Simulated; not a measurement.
# C2H6FNZn: results and run times by method

C2H6FNZn (SMILES C[N](C)[Zn][F]) has 11 atoms, and is taken here as neutral and with spin multiplicity 3, which need not be its ground state. A run at the PBE0/def2-TZVPD level (256 basis functions) finished in 14 s, on 2 threads of an Intel Xeon Platinum 8488C (Sapphire Rapids). Every run below took under a minute.

Neighbour distances: Zn–F 1.74 Å, Zn–N 1.80 Å, C–N 1.44 Å, C–H 1.10 to 1.11 Å. Single point, computed with an electronic-structure code. Settings: def2-TZVPD (256 functions); unrestricted. PBE0 took 14 s on 2 threads of an Intel Xeon Platinum 8488C (Sapphire Rapids). Result: energy −2013.29365 hartree.

Another geometry was used too. Neighbour distances: Zn–F 1.76 Å, Zn–N 1.93 Å, C–N 1.44 Å, C–H 1.09 to 1.10 Å. Single point, computed with an electronic-structure code. Settings: def2-SVP (117 functions); unrestricted; no search from other starts. r²SCAN-D4 took 3.6 s on 2 threads of an Intel Xeon Platinum 8488C (Sapphire Rapids). Result: energy −2013.15980 hartree.

The PBE0/def2-TZVPD run was launched with `dft run input.yaml --threads 2 --pin off --max-ram 5220MiB --events-out events.jsonl --progress --plain --runs-dir runs`.

Times are wall-clock times, each measured once on a host shared with other jobs, which makes it rough. The program was a development build of December 2026, and later builds may differ in speed. Unless noted, its times include a search for a lower state from other starts. Results belong to these settings; their convergence is not shown here.
